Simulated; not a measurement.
How long does r²SCAN take for GeSiHF?

GeSiHF (SMILES [F][GeH]=[Si]) has 4 atoms, and is taken here as neutral and with spin multiplicity 1. A run at the r²SCAN-D4/def2-SVP level (69 basis functions) finished in 0.83 s, on 2 threads of an Intel Xeon Platinum 8375C (Ice Lake).

Neighbour distances: Ge–Si 2.38 Å, Ge–F 1.85 Å, Ge–H 1.70 Å. Single points, computed with an electronic-structure code. Hardware for each run: 2 threads of an Intel Xeon Platinum 8375C (Ice Lake).

Method     Basis                    Energy (hartree)  HOMO–LUMO gap (eV)  Wall time  Notes
r²SCAN-D4  def2-SVP (69 functions)  −2466.34229       0.74                0.83 s     no search from other starts
HF         STO-3G (33 functions)    −2435.76610       –                   0.22 s

No cost ratio is given, since the runs differ in settings.

The r²SCAN-D4/def2-SVP run was launched with:
    dft run input.yaml --threads 2 --pin off --max-ram 4350MiB --events-out events.jsonl --progress --plain --runs-dir runs

Each time is the wall time of a single run on a shared host, where other jobs can slow it. The times of the program are those of a development build of December 2026. Unless noted, its times include a search for a lower state from other starts. The results hold for the settings shown, and need not be converged.
